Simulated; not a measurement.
# Hf3TiO8: results and run times by method

The system is a periodic cell of composition Hf3TiO8. A run at the HSE06 level (12 atoms, 4×4×4 k mesh) needed 5.7 min, on 4 threads of an Intel Xeon Platinum 8375C (Ice Lake). Every run below took under ten minutes.

Starting cell: 12 atoms, space group P1, edges of 4.985, 5.040 and 5.163 Å, angles of 90°, 99.6° and 90°, 10.66 Å³ per atom. Relaxations of cell and atoms, run with an electronic-structure code. Settings: a 4×4×4 k mesh; no spin polarisation. Hardware for each run: 4 threads of an Intel Xeon Platinum 8259CL (Cascade Lake).

| Method | Basis | Relaxed volume (Å³/atom) | Gap (eV) | Wall time |
| --- | --- | --- | --- | --- |
| PBEsol | PAW, 420 eV | 10.99 | 2.95 | 91 s |
| r²SCAN | PAW, 500 eV | 11.24 | 3.55 | 3.5 min |

No ratio is drawn from the two times, since the runs differ in settings.

Another cell: 12 atoms, space group P1, edges of 5.029, 5.098 and 5.236 Å, angles of 90.7°, 99.5° and 90.6°, 11.03 Å³ per atom. Single points with forces, stress and bands on a path, computed with an electronic-structure code. Settings: plane waves to 420 eV with PAW; no spin polarisation.

| Method | k mesh | Gap (eV) | Pressure (GPa) | Largest force (eV/Å) | Wall time | Hardware |
| --- | --- | --- | --- | --- | --- | --- |
| PBEsol | 6×6×6 | 2.97 | 0.0 | 0.002 | 64 s | 4 threads, Intel Xeon Platinum 8259CL (Cascade Lake) |
| HSE06 | 4×4×4 | 4.62 | 1.4 | 0.315 | 5.7 min | 4 threads, Intel Xeon Platinum 8375C (Ice Lake) |

No cost ratio is given, since the runs differ in hardware and settings.

The HSE06 run was launched with `dft run input.yaml --threads 4 --pin off --max-ram 10240MiB --backend cpu --events-out ev --progress --plain --runs-dir out`.

Each time is the wall time of a single run on a host shared with other jobs, which makes it rough. The program was a development build of December 2026, and later builds may differ in speed. Gaps are read on the k mesh, which can miss the band edges. Results belong to these settings; their convergence is not shown here.
